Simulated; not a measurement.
# C2H8BIn: results and run times by method

C2H8BIn (SMILES C[BH2-][In+][CH3]) has 12 atoms, and is taken here as neutral and with spin multiplicity 1. A run at the CCSD(T)/def2-SVP level (108 basis functions) took 14 s, on 2 threads of an Arm Neoverse V1. Every run below took under a minute.

Neighbour distances include: In–C 2.23 Å, In–B 2.35 Å, B–C 1.59 Å, C–H 1.10 to 1.11 Å. Single points, run with an electronic-structure code. Settings: core potential. Hardware for each run: 2 threads of an Arm Neoverse V1.

| Method | Basis | Energy (hartree) | Correlation energy (hartree) | HOMO–LUMO gap (eV) | Dipole (D) | Wall time | Notes |
| --- | --- | --- | --- | --- | --- | --- | --- |
| PBE0 | def2-TZVPD (239 functions) | −295.89118 | – | 4.39 | 2.81 | 9.9 s | also forces |
| MP2 | def2-TZVPP (255 functions) | −295.06730 | −0.77454 | – | – | 6.6 s | 7 frozen orbitals |
| CCSD(T) | def2-SVP (108 functions) | −294.72779 | −0.55612 | – | – | 14 s | 7 frozen orbitals |

No ratio to PBE0/def2-TZVPD is drawn for MP2/def2-TZVPP or CCSD(T)/def2-SVP, since the runs differ in settings.

Another geometry was used too. Neighbour distances include: In–C 2.37 Å, In–B 2.66 Å, B–C 1.59 Å, C–H 1.09 to 1.10 Å. Single point, computed with an electronic-structure code. Settings: def2-SVP (108 functions); no search from other starts; core potential. r²SCAN-D4 took 2.1 s on 2 threads of an Arm Neoverse V1. Result: energy −295.89099 hartree.

The CCSD(T)/def2-SVP run was launched with `dft run input.yaml --threads 2 --pin off --max-ram 4350MiB --events-out events.jsonl --progress --plain --runs-dir runs`.

Times are wall-clock times, each measured once on a host shared with other jobs, which makes it rough. The times of the program are those of a development build of December 2026. Unless noted, its times include a search for a lower state from other starts. The results hold for the settings shown, and need not be converged.
